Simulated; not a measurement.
# The cost of calculations on Li4Te2

Li4Te2 has 6 atoms, and is taken here with a charge of −1 and with spin multiplicity 2. A run at the PBE0-D4/def2-TZVPD level (186 basis functions) finished in 8.0 s, on 4 threads of an Arm Neoverse V1, building on an earlier run. Every run below took under a minute.

Neighbour distances: Li–Te 2.72 Å, Li–Li 2.59 Å. Single points, computed with an electronic-structure code. Settings: def2-TZVPD (186 functions); unrestricted; no search from other starts; core potential; started from an earlier run. Hardware for each run: 4 threads of an Arm Neoverse V1.

| Method | Energy (hartree) | Wall time |
| --- | --- | --- |
| PBE-D4 | −566.30325 | 4.9 s |
| r²SCAN-D4 | −566.59979 | 12 s |
| PBE0-D4 | −566.35922 | 8.0 s |

No ratio to PBE-D4 is drawn for r²SCAN-D4 or PBE0-D4, because of a start from an earlier run. The highest filled level lies above zero in at least one run, where the extra charge is then held only by the finite basis.

The PBE0-D4 run was launched with `dft run in.yaml --threads 4 --pin off --events-out ev --progress --plain --max-ram 3916MiB`.

Times are wall-clock times, each measured once on a host shared with other jobs, which makes it rough. The program was a development build of December 2026, and later builds may differ in speed. The results hold for the settings shown, and need not be converged.
